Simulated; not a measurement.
# Rb2Pt2O3 at 2 levels of theory: results, times and hardware

The system is a crystal of composition Rb2Pt2O3. A run at the r²SCAN level (7 atoms, 8×8×6 k mesh) needed 18 s, on 1 thread of an AMD EPYC 9R45 (Zen 5). Every run below took under five minutes.

Cell: 7 atoms, space group Cmmm, edges of 6.843, 6.843 and 5.312 Å, angles of 90°, 90° and 144.8°, 20.46 Å³ per atom. Single points with forces and stress, computed with an electronic-structure code. Settings: an 8×8×6 k mesh; no spin polarisation. Each run used 1 thread of an AMD EPYC 9R45 (Zen 5).

| Method | Basis | Gap (eV) | Pressure (GPa) | Largest force (eV/Å) | Wall time | Notes |
| --- | --- | --- | --- | --- | --- | --- |
| PBE | PAW, 420 eV | none | 0.0 | 0.005 | 71 s | also bands on a path, DOS, Bader charges, populations and fields on a grid |
| r²SCAN | PAW, 500 eV | 0.09 | −2.8 | 0.389 | 18 s |  |

No cost ratio is given, since the runs differ in settings.

The r²SCAN run was launched with `dft run input.yaml --threads 1 --pin off --max-ram 2560MiB --backend cpu --events-out ev --progress --plain --runs-dir out`.

Times are wall-clock times, each measured once on a host shared with other jobs, which makes it rough. The program was a development build of December 2026, and later builds may differ in speed. Gaps are read on the k mesh, which can miss the band edges. The results hold for the settings shown, and need not be converged.
